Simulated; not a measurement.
# Mo3Te4 at 2 levels of theory: results, times and hardware

The system is a crystal of composition Mo3Te4. A relaxation of cell and atoms at the r²SCAN level (14 atoms, 6×6×6 k mesh) needed 5.7 min, on 8 threads of an Arm Neoverse V1. Every run below took under ten minutes.

Starting cell: 14 atoms, space group R-3, edges of 7.048 Å, angles of 92.5°, 24.94 Å³ per atom. Relaxations of cell and atoms, run with an electronic-structure code. Further output: fields on a grid. Settings: a 6×6×6 k mesh; no spin polarisation. Each one ran with 8 threads of an Arm Neoverse V1.
- PBE (plane waves to 420 eV with PAW): 2.3 min; relaxed volume 26.43 Å³/atom, gap 0.02 eV
- r²SCAN (plane waves to 500 eV with PAW): 5.7 min; relaxed volume 26.45 Å³/atom, gap 0.02 eV

No cost ratio is given, since the runs differ in settings.

The r²SCAN run was launched with `dft run input.yaml --threads 8 --pin off --max-ram 22528MiB --backend cpu --events-out ev --progress --plain --runs-dir out`.

Times are wall-clock times, each measured once on a host shared with other jobs, which makes it rough. The program was a development build of December 2026, and later builds may differ in speed. Gaps are read on the k mesh, which can miss the band edges. Results belong to these settings; their convergence is not shown here.
